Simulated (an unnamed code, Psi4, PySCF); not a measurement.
C4H6F8O3Ru: results and run times by method

C4H6F8O3Ru (SMILES [OH2]->[Ru]12(<-[OH2])(<-[OH2])(<-[C](F)(F)=[C]->1(F)F)<-[C](F)(F)=[C]->2(F)F) has 22 atoms, and is taken here as neutral and with spin multiplicity 1. A run at the MP2/def2-SVP level (271 basis functions) finished in 3.2 min in Psi4, on 1 thread of an AMD EPYC 7R43 (Zen 3).

Neighbour distances include: Ru–O 2.22 to 2.40 Å, Ru–C 1.99 to 2.00 Å, C–F 1.34 to 1.37 Å, C–C 1.44 Å. Single points, computed with Psi4 1.11. Settings: def2-SVP (271 functions); density fitting; core potential.

Method  Energy (hartree)  Correlation energy (hartree)  HOMO–LUMO gap (eV)  Dipole (D)  Wall time  Hardware                                               Notes
PBE     −1273.30525       –                             2.56                5.04        3.6 min    1 thread, Intel Xeon Platinum 8488C (Sapphire Rapids)  also forces
HF      −1268.10337       –                             12.30               5.94        27 s       1 thread, Intel Xeon Platinum 8488C (Sapphire Rapids)
M06-2X  −1273.87997       –                             7.53                5.34        7.1 min    1 thread, Intel Xeon Platinum 8488C (Sapphire Rapids)
PBE0    −1273.24077       –                             5.13                5.33        3.3 min    1 thread, Intel Xeon Platinum 8488C (Sapphire Rapids)  also forces
MP2     −1271.16887       −3.06550                      –                   –           3.2 min    1 thread, AMD EPYC 7R43 (Zen 3)                        15 frozen orbitals; density fitting for correlation; also forces

With matching settings and hardware, M06-2X took about 16 times as long as HF. No ratio to HF is drawn for PBE0 or MP2, since the runs differ in hardware or settings.

The geometry is the same as above. Single points with forces, computed with PySCF 2.14.0. Settings: def2-SVP (271 functions); core potential.

Method  Energy (hartree)  HOMO–LUMO gap (eV)  Dipole (D)  Hardware                                        Notes
PBE     −1273.30527       2.56                5.04        8 threads, Arm Neoverse V2                      density fitting with def2-universal-jkfit
r²SCAN  −1273.94846       3.01                5.25        8 threads, Intel Xeon 6975P-C (Granite Rapids)  density fitting with def2-universal-jkfit
HF      −1268.10436       12.30               5.94        8 threads, Arm Neoverse V1
PBE0    −1273.24075       5.13                5.33        8 threads, Arm Neoverse V1

The geometry is the same as above. Single points, computed with the unnamed code. Settings: def2-SVP (271 functions); core potential. Each one ran with 8 threads of an Arm Neoverse N1.

Method     Energy (hartree)  HOMO–LUMO gap (eV)  Dipole (D)  Notes
PBE        −1273.30489       2.56                5.04        also forces
r²SCAN-D4  −1273.95608       –                   –           no search from other starts
HF         −1268.10436       12.30               5.94        also forces
PBE0       −1273.24075       5.13                5.33        also forces

The MP2 run was launched with:
    psi4 --qcschema job.json -n 1 --memory 3300MB

Each time is the wall time of a single run on a host shared with other jobs, which makes it rough. The unnamed code was a development build of December 2026. Results belong to these settings; their convergence is not shown here.
